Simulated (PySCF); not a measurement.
# C3H6NO2S: results and run times by method

C3H6NO2S (SMILES CN=CCS(=O)[O-]) has 13 atoms, and is taken here with a charge of −1 and with spin multiplicity 1. An NMR calculation at the PBE0/pcSseg-1 level (156 basis functions) needed 18 s in PySCF, on 1 thread of an Arm Neoverse V1. Every run below took under a minute.

Neighbour distances include: S–O 1.48 Å, C–S 2.04 Å, C–N 1.28 to 1.43 Å, C–C 1.43 Å. NMR calculations, computed with PySCF 2.14.0 (with in-house routines). Settings: pcSseg-1 (156 functions); density fitting. Hardware for each run: 1 thread of an Arm Neoverse V1.
- OPBE: 25 s; mean C shielding 90.1 ppm, mean H shielding 27.86 ppm, HOMO–LUMO gap 2.70 eV
- PW91: 25 s; mean C shielding 78.5 ppm, mean H shielding 27.87 ppm, HOMO–LUMO gap 2.65 eV
- PBE0 (also field gradients and a triplet excitation): 18 s; mean C shielding 83.6 ppm, mean H shielding 27.95 ppm, HOMO–LUMO gap 4.57 eV

No ratio to OPBE is drawn for PBE0, since the runs differ in settings.

Times are wall-clock times, each measured once on a shared host, where other jobs can slow it. The results hold for the settings shown, and need not be converged.
